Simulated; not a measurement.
# What RPBE and ωB97M-V cost for CH3AlO2S

CH3AlO2S (SMILES O=[C](S)[AlH][OH]) has 8 atoms, and is taken here as neutral and with spin multiplicity 3, which need not be its ground state. A run at the ωB97M-V/def2-mTZVPP level (131 basis functions) finished in 11 s, on 2 threads of an Arm Neoverse V1.

Neighbour distances include: C–S 1.81 Å, Al–O 1.69 Å, Al–C 2.01 Å, C–O 1.20 Å. Single point with forces, computed with an electronic-structure code. Settings: def2-mTZVPP (131 functions); restricted open-shell. ωB97M-V took 11 s on 2 threads of an Arm Neoverse V1. Result: energy −830.90927 hartree, dipole 2.23 D.

Another geometry was used too. Neighbour distances include: C–S 1.85 Å, Al–O 1.70 Å, Al–C 1.66 Å, C–O 1.57 Å. The geometry need not be a minimum. Single point, computed with an electronic-structure code. Settings: aug-cc-pVDZ (150 functions); restricted open-shell. RPBE took 16 s on 2 threads of an Arm Neoverse V1. Result: energy −830.74518 hartree.

The ωB97M-V/def2-mTZVPP run was launched with `dft run in.yaml --threads 2 --pin off --events-out ev --progress --plain --max-ram 4352MiB`.

Each time is the wall time of a single run on a shared host, where other jobs can slow it. The program was a development build of December 2026, and later builds may differ in speed. Unless noted, its times include a search for a lower state from other starts. The results hold for the settings shown, and need not be converged.
